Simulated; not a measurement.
# What PBE and CCSD(T) cost for ZrAl6

ZrAl6 has 7 atoms, and is taken here with a charge of +1 and with spin multiplicity 2. A run at the CCSD(T)/def2-SVP level (139 basis functions) took 56 s, on 4 threads of an Arm Neoverse V2, building on an earlier run.

Neighbour distances: Zr–Al 2.78 Å, Al–Al 2.57 to 2.78 Å. Single points, run with an electronic-structure code. Settings: no search from other starts.

| Method | Basis | Energy (hartree) | Correlation energy (hartree) | Wall time | Hardware | Notes |
| --- | --- | --- | --- | --- | --- | --- |
| PBE-D4 | def2-TZVP (262 functions) | −1500.70248 | – | 14 s | 4 threads, Arm Neoverse V2 | unrestricted; core potential; started from an earlier run |
| r²SCAN-D4 | def2-TZVP (262 functions) | −1501.31499 | – | 85 s | 4 threads, Arm Neoverse V1 | unrestricted; core potential; started from an earlier run |
| HF | STO-3G (81 functions) | −4936.96349 | – | 3.4 s | 4 threads, Arm Neoverse V2 | unrestricted |
| HSE06-D3(BJ)-ATM | ANO-RCC-VTZP (272 functions) | −5054.40578 | – | 66 s | 4 threads, Arm Neoverse V2 | restricted open-shell; also forces |
| PBE0-D4 | def2-TZVP (262 functions) | −1500.77490 | – | 47 s | 4 threads, Arm Neoverse V2 | unrestricted; core potential; started from an earlier run |
| ωB97X-V | def2-TZVP (262 functions) | −1501.08944 | – | 89 s | 4 threads, Arm Neoverse V2 | unrestricted; core potential; started from an earlier run |
| MP2 | def2-TZVP (262 functions) | −1498.49480 | −0.73219 | 29 s | 4 threads, Arm Neoverse V2 | 30 frozen orbitals; unrestricted; core potential; started from an earlier run |
| RPA@PBE | def2-TZVP (262 functions) | −1498.89542 | −1.23971 | 21 s | 4 threads, Arm Neoverse V2 | 30 frozen orbitals; unrestricted; core potential; started from an earlier run |
| CCSD(T) | def2-SVP (139 functions) | −1497.93989 | −0.70691 | 56 s | 4 threads, Arm Neoverse V2 | 30 frozen orbitals; unrestricted; core potential; started from an earlier run |

No ratio to PBE-D4/def2-TZVP is drawn for the higher levels, because of different hardware or settings or a start from an earlier run. ⟨S²⟩ of the unrestricted determinant reaches 2.80, against 0.75 for a pure spin state. The T1 diagnostic reaches 0.088, so coupled cluster is less dependable here than usual.

The CCSD(T)/def2-SVP run was launched with `dft run in.yaml --threads 4 --pin off --events-out ev --progress --plain --max-ram 4787MiB`.

Each time is the wall time of a single run on a shared host, where other jobs can slow it. The times of the program are those of a development build of December 2026. The results hold for the settings shown, and need not be converged.
